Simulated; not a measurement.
# CH6AlN: results and run times by method

CH6AlN has 9 atoms, and is taken here as neutral and with spin multiplicity 1. A geometry optimisation at the PBE0-D4/def2-SVP level (76 basis functions) needed 26 s, on 1 thread of an Arm Neoverse V2.

Neighbour distances at the start: Al–C 1.99 Å, N–H 1.02 to 1.04 Å, C–H 1.11 Å. No bond of normal length joins CH3Al and NH3, which come within 2.77 Å. Geometry optimisation, computed with an electronic-structure code. Settings: def2-SVP (76 functions). PBE0-D4 took 26 s on 1 thread of an Arm Neoverse V2. Result: energy −338.50273 hartree, dipole 5.32 D.

Neighbour distances at the start: Al–C 2.01 Å, N–H 1.02 Å, C–H 1.11 Å. No bond of normal length joins CH3Al and NH3, which come within 2.83 Å. Geometry optimisation, computed with an electronic-structure code. Settings: def2-SVPD (112 functions); unrestricted. PBE took 58 s on 4 threads of an Arm Neoverse N1. Result: energy −338.47194 hartree, dipole 4.67 D.

The PBE0-D4/def2-SVP run was launched with `dft run input.yaml --threads 1 --pin off --max-ram 2048MiB --backend cpu --events-out ev --progress --plain --runs-dir out`.

Each time is the wall time of a single run on a shared host, where other jobs can slow it. The times of the program are those of a development build of December 2026. Unless noted, its times include a search for a lower state from other starts. The results hold for the settings shown, and need not be converged.
